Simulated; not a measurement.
# Timings for C2H7CuSi: PBE, PBE0 and more

C2H7CuSi has 11 atoms, and is taken here with a charge of +1 and with spin multiplicity 2. A run at the PBE0-D4/def2-TZVP level (186 basis functions) took 6.0 s, on 4 threads of an Arm Neoverse V1, building on an earlier run.

Neighbour distances include: Cu–Si 2.31 Å, Cu–C 2.13 Å, C–C 1.36 Å, Si–H 1.51 Å. Single points, computed with an electronic-structure code. Settings: def2-TZVP (186 functions); unrestricted; no search from other starts; started from an earlier run. Each one ran with 4 threads of an Arm Neoverse V1.
- PBE-D4: 3.3 s; energy −2009.65857 hartree
- r²SCAN-D4: 7.5 s; energy −2010.07238 hartree
- PBE0-D4: 6.0 s; energy −2009.69316 hartree

No ratio to PBE-D4 is drawn for r²SCAN-D4 or PBE0-D4, because of a start from an earlier run.

The PBE0-D4 run was launched with `dft run in.yaml --threads 4 --pin off --events-out ev --progress --plain --max-ram 3916MiB`.

Each time is the wall time of a single run on a shared host, where other jobs can slow it. The program was a development build of December 2026, and later builds may differ in speed. Results belong to these settings; their convergence is not shown here.
